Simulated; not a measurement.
# What PBE and RPA@PBE cost for C15H15Br3MoN3

C15H15Br3MoN3 has 37 atoms, and is taken here as neutral and with spin multiplicity 2. A run at the RPA@PBE/def2-SVP level (454 basis functions) finished in 24 s, on one NVIDIA H100 GPU and 2 threads of an AMD EPYC 7R13 (Zen 3), building on an earlier run. Every run below took under five minutes.

Neighbour distances include: Mo–Br 2.52 to 2.55 Å, Mo–N 2.18 Å, C–N 1.35 to 1.36 Å, C–C 1.39 to 1.40 Å. Single points, run with an electronic-structure code. Settings: unrestricted; no search from other starts; core potential; started from an earlier run. Hardware for each run: one NVIDIA H100 GPU and 2 threads of an AMD EPYC 7R13 (Zen 3).

| Method | Basis | Energy (hartree) | Correlation energy (hartree) | Wall time | Notes |
| --- | --- | --- | --- | --- | --- |
| LDA | def2-TZVP (832 functions) | −8518.63379 | – | 21 s | density fitting |
| PBE-D4 | def2-TZVP (832 functions) | −8534.03701 | – | 23 s | density fitting |
| r²SCAN-D4 | def2-TZVP (832 functions) | −8535.64473 | – | 31 s | density fitting |
| B3LYP-D4 | def2-TZVP (832 functions) | −8536.25061 | – | 26 s | density fitting |
| PBE0-D4 | def2-TZVP (832 functions) | −8534.30671 | – | 30 s | density fitting |
| r²SCAN0-D4 | def2-TZVP (832 functions) | −8535.49390 | – | 65 s | density fitting |
| MP2 | def2-SVP (454 functions) | −8526.98069 | −3.36019 | 23 s | 45 frozen orbitals |
| RPA@PBE | def2-SVP (454 functions) | −8528.65296 | −5.31506 | 24 s | 45 frozen orbitals |

No ratio to PBE-D4/def2-TZVP is drawn for the higher levels, because of different settings or a start from an earlier run. ⟨S²⟩ of the unrestricted determinant reaches 3.14, against 0.75 for a pure spin state.

The RPA@PBE/def2-SVP run was launched with `dft run in.yaml --threads 2 --pin off --events-out ev --progress --plain --max-ram 32768MiB --backend cuda --devices 0, --max-vram 18GiB`.

Each time is the wall time of a single run on a host shared with other jobs, which makes it rough. Other jobs may have used the GPU too. The times of the program are those of a development build of December 2026. The results hold for the settings shown, and need not be converged.
